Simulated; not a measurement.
# What r²SCAN and HSE06 cost for HfZn31S32

The system is a supercell of composition HfZn31S32 with a charge of −1 per cell. A run at the HSE06 level (64 atoms, 1×1×1 shifted k mesh) finished in 46 s, on one NVIDIA GB200 GPU and 8 threads of an Arm Neoverse V2.

Cell: 64 atoms, edges of 10.713 Å, angles of 90°, 19.21 Å³ per atom. Single points with forces, populations and analysis of states, computed with an electronic-structure code. Settings: a 1×1×1 shifted k mesh; spin-polarised; symmetry off; total moment held. Each one ran with one NVIDIA GB200 GPU and 8 threads of an Arm Neoverse V2.

| Method | Basis | Gap (eV) | Largest force (eV/Å) | Net moment (μB) | Wall time |
| --- | --- | --- | --- | --- | --- |
| r²SCAN | PAW, 500 eV | none | 0.235 | 1.00 | 13 s |
| HSE06 | PAW, 420 eV | – | 0.262 | – | 46 s |

No ratio is drawn from the two times, since the runs differ in settings. At one k point in this cell, the results of HSE06 may be off.

The HSE06 run was launched with `dft run in.yaml --threads 8 --pin off --max-ram 118750MiB --runs-dir r --events-out ev --progress --plain --backend cuda --devices 0, --max-vram 170GiB`.

Each time is the wall time of a single run on a shared host, where other jobs can slow it. Other jobs may have used the GPU too. The program was a development build of December 2026, and later builds may differ in speed. With spin, its times can include a search for a lower state. The 1×1×1 mesh is coarse, and a denser one would cost more. Results belong to these settings; their convergence is not shown here.
